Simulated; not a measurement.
# What HF and r²SCAN cost for BGeOF

BGeOF (SMILES O=[B][Ge][F]) has 4 atoms, and is taken here as neutral and with spin multiplicity 3, which need not be its ground state. A run at the r²SCAN-D4/def2-SVP level (74 basis functions) took 6.9 s, on 1 thread of an AMD EPYC (Zen 3).

Neighbour distances: Ge–F 1.82 Å, B–Ge 2.01 Å, B–O 1.20 Å. Single points, run with an electronic-structure code. Settings: unrestricted. Hardware for each run: 1 thread of an AMD EPYC (Zen 3).
- r²SCAN-D4 (def2-SVP, 74 functions; no search from other starts): 6.9 s; energy −2276.39375 hartree
- HF (STO-3G, 33 functions): 2.5 s; energy −2247.97995 hartree

No ratio is drawn from the two times, since the runs differ in settings.

The r²SCAN-D4/def2-SVP run was launched with `dft run input.yaml --threads 1 --pin off --max-ram 2610MiB --events-out events.jsonl --progress --plain --runs-dir runs`.

Each time is the wall time of a single run on a shared host, where other jobs can slow it. The program was a development build of December 2026, and later builds may differ in speed. Unless noted, its times include a search for a lower state from other starts. Results belong to these settings; their convergence is not shown here.
